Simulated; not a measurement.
# How long does CCSD(T) take for SiH2OI?

SiH2OI (SMILES O[SiH-]I) has 5 atoms, and is taken here with a charge of −1 and with spin multiplicity 1. A run at the CCSD(T)/def2-TZVPPD level (181 basis functions) finished in 84 s, on 2 threads of an Arm Neoverse V1. Every run below took under five minutes.

Neighbour distances: Si–I 2.74 Å, Si–O 1.72 Å, Si–H 1.54 Å, O–H 0.96 Å. Single points, run with an electronic-structure code. Settings: def2-TZVPPD (181 functions); core potential. Each run used 2 threads of an Arm Neoverse V1.

| Method | Energy (hartree) | Correlation energy (hartree) | HOMO–LUMO gap (eV) | Wall time | Notes |
| --- | --- | --- | --- | --- | --- |
| PBE-D4 | −663.55028 | – | – | 2.1 s |  |
| r²SCAN-D4 | −663.83793 | – | – | 4.4 s |  |
| B3LYP-D4 | −663.91441 | – | – | 3.7 s |  |
| PBE0-D4 | −663.59936 | – | 4.11 | 3.1 s |  |
| ωB97M-V | −663.72647 | – | – | 12 s |  |
| CCSD(T) | −662.64338 | −0.88457 | – | 84 s | 10 frozen orbitals |

At the same numerical settings on the same kind of machine, r²SCAN-D4 took about 2.1 times as long as PBE-D4, ωB97M-V about 5.5 times and CCSD(T) about 40 times.

The CCSD(T) run was launched with `dft run in.yaml --threads 2 --pin off --events-out ev --progress --plain --max-ram 4352MiB`.

Times are wall-clock times, each measured once on a shared host, where other jobs can slow it. The program was a development build of December 2026, and later builds may differ in speed. Unless noted, its times include a search for a lower state from other starts. The results hold for the settings shown, and need not be converged.
